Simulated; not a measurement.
Timings for CH7AlN2O: PBE, CCSD(T) and more

CH7AlN2O has 12 atoms, and is taken here as neutral and with spin multiplicity 1. A run at the CCSD(T)/def2-TZVPP level (264 basis functions) needed 21 s, on 8 threads of an Intel Xeon 6975P-C (Granite Rapids). Every run below took under a minute.

Neighbour distances include: Al–O 1.70 Å, Al–N 1.76 to 1.77 Å, C–N 1.45 Å, O–H 0.95 Å. The geometry need not be a minimum. Single points, computed with an electronic-structure code. Hardware for each run: 8 threads of an Intel Xeon 6975P-C (Granite Rapids).

Method     Basis                       Energy (hartree)  Correlation energy (hartree)  HOMO–LUMO gap (eV)  Wall time  Notes
BLYP-D4    def2-TZVPP (264 functions)  −469.66114        –                             –                   0.65 s
PBE-D4     def2-TZVPP (264 functions)  −469.30803        –                             –                   0.60 s
B97M-V     def2-TZVPP (264 functions)  −469.61139        –                             –                   2.0 s
r²SCAN-D4  def2-TZVPP (264 functions)  −469.56573        –                             –                   1.1 s
HF         STO-3G (36 functions)       −461.91339        –                             –                   0.10 s
B3LYP-D4   def2-TZVPP (264 functions)  −469.75718        –                             –                   0.80 s
PBE0-D4    def2-TZVPP (264 functions)  −469.34468        –                             6.59                0.85 s
ωB97M-V    def2-TZVPP (264 functions)  −469.60869        –                             –                   1.9 s
B2PLYP     def2-TZVPP (264 functions)  −469.42830        –                             –                   1.5 s      9 frozen orbitals
MP2        def2-QZVPP (508 functions)  −468.87463        −0.99145                      –                   7.0 s      9 frozen orbitals
RPA@PBE    def2-TZVPP (264 functions)  −469.28609        −1.47420                      –                   1.9 s      9 frozen orbitals
CCSD(T)    def2-TZVPP (264 functions)  −468.85330        −0.98948                      –                   21 s       9 frozen orbitals

On like hardware and at like settings, B2PLYP/def2-TZVPP took about 0.75 times as long as B97M-V/def2-TZVPP, RPA@PBE/def2-TZVPP about as long and CCSD(T)/def2-TZVPP about 10 times. A ratio under one can come from fewer iterations or a quieter host. No ratio to B97M-V/def2-TZVPP is drawn for B3LYP-D4/def2-TZVPP, PBE0-D4/def2-TZVPP or MP2/def2-QZVPP, because of different settings or a very short run.

The CCSD(T)/def2-TZVPP run was launched with:
    dft run in.yaml --threads 8 --pin off --events-out ev --progress --plain --max-ram 19148MiB

Each time is the wall time of a single run on a shared host, where other jobs can slow it. The program was a development build of December 2026, and later builds may differ in speed. Unless noted, its times include a search for a lower state from other starts. Results belong to these settings; their convergence is not shown here.
